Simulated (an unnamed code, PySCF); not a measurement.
# C2H5N at 6 levels of theory: results, times and hardware

C2H5N (SMILES [CH2][NH+]=C) has 8 atoms, and is taken here with a charge of +1 and with spin multiplicity 2. A run at the CCSD(T)/def2-SVP level (67 basis functions) finished in 13 s in the unnamed code, on 1 thread of an Intel Xeon at 2.5 GHz (Skylake/Cascade Lake).

Neighbour distances: C–N 1.35 Å, N–H 1.04 Å, C–H 1.10 Å. Single points, run with the unnamed code. Settings: unrestricted. Each one ran with 1 thread of an Intel Xeon at 2.5 GHz (Skylake/Cascade Lake).

| Method | Basis | Energy (hartree) | Correlation energy (hartree) | Wall time | Notes |
| --- | --- | --- | --- | --- | --- |
| PBE0 | def2-TZVPD (156 functions) | −133.52644 | – | 11 s | also forces |
| MP2 | def2-TZVPP (163 functions) | −133.33992 | −0.48116 | 7.8 s | 3 frozen orbitals |
| CCSD(T) | def2-SVP (67 functions) | −133.16363 | −0.45402 | 13 s | 3 frozen orbitals |

No ratio to PBE0/def2-TZVPD is drawn for MP2/def2-TZVPP or CCSD(T)/def2-SVP, since the runs differ in settings. ⟨S²⟩ of the unrestricted determinant reaches 0.95, against 0.75 for a pure spin state.

Another geometry was used too. Neighbour distances: C–N 1.33 Å, N–H 1.03 Å, C–H 1.09 Å. Single points, run with PySCF 2.14.0 (with in-house routines). Settings: def2-TZVP (123 functions); unrestricted; density fitting. Each run used 1 thread of an Arm Neoverse V1.

| Method | Energy (hartree) |
| --- | --- |
| OPBE | −133.63543 |
| r²SCAN-D3(BJ) | −133.61345 |
| HSE06 | −133.53987 |

The CCSD(T)/def2-SVP run was launched with `dft run input.yaml --threads 1 --pin off --max-ram 2610MiB --events-out events.jsonl --progress --plain --runs-dir runs`.

Each time is the wall time of a single run on a shared host, where other jobs can slow it. The unnamed code was a development build of December 2026, and later builds may differ in speed. Unless noted, its times include a search for a lower state from other starts. Results belong to these settings; their convergence is not shown here.
